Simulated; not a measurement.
# How long does HSE06 take for TiWP2?

The system is a crystal of composition TiWP2. A run at the HSE06 level (4 atoms, 8×8×8 k mesh) took 3.4 min, on 4 threads of an Arm Neoverse V1. Every run below took under five minutes.

Starting cell: 4 atoms, space group Imm2, edges of 6.022 Å, angles of 149°, 148.4° and 44.9°, 14.72 Å³ per atom. Relaxations at fixed volume, run with an electronic-structure code. Settings: a 10×10×10 k mesh; no spin polarisation. Hardware for each run: 4 threads of an Arm Neoverse V1.

| Method | Basis | Gap (eV) | Wall time |
| --- | --- | --- | --- |
| RPBE-D4 | PAW, 420 eV | none | 27 s |
| r²SCAN-D4 | PAW, 500 eV | none | 55 s |

No ratio is drawn from the two times, since the runs differ in settings.

The cell is the same as at the start above. Single points with forces, stress, populations and fields on a grid, run with an electronic-structure code. Settings: plane waves to 420 eV with PAW; an 8×8×8 k mesh; no spin polarisation. Each one ran with 4 threads of an Arm Neoverse V1.

| Method | Gap (eV) | Pressure (GPa) | Largest force (eV/Å) | Wall time | Notes |
| --- | --- | --- | --- | --- | --- |
| PBE | none | 1.3 | 0.012 | 5.2 s |  |
| HSE06 | none | −3.8 | 0.162 | 3.4 min | also DOS |

No ratio is drawn from the two times, since the runs differ in settings.

The HSE06 run was launched with `dft run input.yaml --threads 4 --pin off --max-ram 8192MiB --backend cpu --events-out ev --progress --plain --runs-dir out`.

Each time is the wall time of a single run on a shared host, where other jobs can slow it. The times of the program are those of a development build of December 2026. Results belong to these settings; their convergence is not shown here.
